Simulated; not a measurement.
# What BLYP and B3LYP5 cost for Si3H8SO

Si3H8SO has 13 atoms, and is taken here with a charge of +1 and with spin multiplicity 2. A run at the B3LYP5/def2-TZVPD level (287 basis functions) finished in 26 s, on 4 threads of an Intel Xeon at 2.6 GHz. Every run below took under a minute.

Neighbour distances include: Si–S 2.16 Å, Si–Si 2.34 to 2.35 Å, Si–O 1.66 Å, S–H 1.34 Å. Single point with forces, computed with an electronic-structure code. Settings: def2-TZVPD (287 functions); unrestricted. B3LYP5 took 26 s on 4 threads of an Intel Xeon at 2.6 GHz. Result: energy −1346.32340 hartree.

Another geometry was used too. Neighbour distances include: Si–S 1.99 Å, Si–Si 2.15 to 2.16 Å, Si–O 1.52 Å, S–H 1.24 Å. The geometry need not be a minimum. Single point, computed with an electronic-structure code. Settings: cc-pVTZ-DK (278 functions); unrestricted. BLYP-D3(BJ) took 13 s on 4 threads of an Intel Xeon at 2.6 GHz. Result: energy −1349.39317 hartree.

The B3LYP5/def2-TZVPD run was launched with `dft run in.yaml --threads 4 --pin off --events-out ev --progress --plain --max-ram 10444MiB`.

Times are wall-clock times, each measured once on a host shared with other jobs, which makes it rough. The program was a development build of December 2026, and later builds may differ in speed. Unless noted, its times include a search for a lower state from other starts. The results hold for the settings shown, and need not be converged.
